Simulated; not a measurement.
# How long does CCSD(T) take for C2H9NSi?

C2H9NSi has 13 atoms, and is taken here as neutral and with spin multiplicity 1. A run at the CCSD(T)/def2-TZVPP level (261 basis functions) finished in 2.2 min, on 4 threads of an Arm Neoverse V1. Every run below took under five minutes.

Neighbour distances: Si–N 1.72 Å, C–N 1.44 Å, Si–H 1.49 to 1.50 Å, C–H 1.09 to 1.10 Å. The geometry need not be a minimum. Single points, run with an electronic-structure code. Hardware for each run: 4 threads of an Arm Neoverse V1.

| Method | Basis | Energy (hartree) | Correlation energy (hartree) | HOMO–LUMO gap (eV) | Wall time | Notes |
| --- | --- | --- | --- | --- | --- | --- |
| BLYP-D4 | def2-TZVPP (261 functions) | −425.87311 | – | – | 1.9 s |  |
| PBE-D4 | def2-TZVPP (261 functions) | −425.59832 | – | – | 1.9 s |  |
| B97M-V | def2-TZVPP (261 functions) | −425.84991 | – | – | 9.5 s |  |
| r²SCAN-D4 | def2-TZVPP (261 functions) | −425.82189 | – | – | 3.7 s |  |
| HF | STO-3G (33 functions) | −419.39816 | – | – | 0.10 s |  |
| B3LYP-D4 | def2-TZVPP (261 functions) | −425.98012 | – | – | 2.4 s |  |
| PBE0-D4 | def2-TZVPP (261 functions) | −425.64976 | – | 6.96 | 2.7 s |  |
| ωB97M-V | def2-TZVPP (261 functions) | −425.82937 | – | – | 8.0 s |  |
| PBE-QIDH | def2-TZVPP (261 functions) | −425.54216 | – | – | 5.5 s | 8 frozen orbitals |
| MP2 | def2-QZVPP (511 functions) | −425.18377 | −0.74474 | – | 25 s | 8 frozen orbitals |
| RPA@PBE | def2-TZVPP (261 functions) | −425.58791 | −1.21311 | – | 5.5 s | 8 frozen orbitals |
| CCSD(T) | def2-TZVPP (261 functions) | −425.20102 | −0.77812 | – | 2.2 min | 8 frozen orbitals |

On like hardware and at like settings, PBE-QIDH/def2-TZVPP took about 2.9 times as long as PBE-D4/def2-TZVPP, RPA@PBE/def2-TZVPP about 2.9 times and CCSD(T)/def2-TZVPP about 68 times. No ratio to PBE-D4/def2-TZVPP is drawn for MP2/def2-QZVPP, since the runs differ in settings.

The CCSD(T)/def2-TZVPP run was launched with `dft run in.yaml --threads 4 --pin off --events-out ev --progress --plain --max-ram 9574MiB`.

Times are wall-clock times, each measured once on a shared host, where other jobs can slow it. The program was a development build of December 2026, and later builds may differ in speed. Unless noted, its times include a search for a lower state from other starts. Results belong to these settings; their convergence is not shown here.
